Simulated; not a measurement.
# In64P63Cl: results and run times by method

The system is a supercell of composition In64P63Cl. A run at the HSE06 level (128 atoms, 1×1×1 shifted k mesh) finished in 2.2 min, on one NVIDIA H100 GPU and 4 threads of an AMD EPYC 7R13 (Zen 3), building on an earlier run. Every run below took under five minutes.

Cell: 128 atoms, edges of 16.711 Å, angles of 60°, 25.78 Å³ per atom. Single points with forces, run with an electronic-structure code. Settings: no spin polarisation. Each run used one NVIDIA H100 GPU and 4 threads of an AMD EPYC 7R13 (Zen 3).

| Method | Basis | k mesh | Gap (eV) | Largest force (eV/Å) | Wall time | Notes |
| --- | --- | --- | --- | --- | --- | --- |
| PBE | PAW (an earlier set), 420 eV | 2×2×2 shifted | none | 0.138 | 67 s | started from an earlier run; also populations and analysis of states |
| r²SCAN | PAW (an earlier set), 500 eV | 2×2×2 shifted | none | 0.142 | 30 s |  |
| HSE06 | PAW (an earlier set), 420 eV | 1×1×1 shifted | – | 0.054 | 2.2 min | started from an earlier run; also populations and analysis of states |

No ratio to PBE is drawn for r²SCAN or HSE06, since the runs differ in settings. At one k point in this cell, the results of HSE06 may be off.

Times are wall-clock times, each measured once on a shared host, where other jobs can slow it. Other jobs may have used the GPU too. The program was a development build of December 2026, and later builds may differ in speed. Results belong to these settings; their convergence is not shown here.
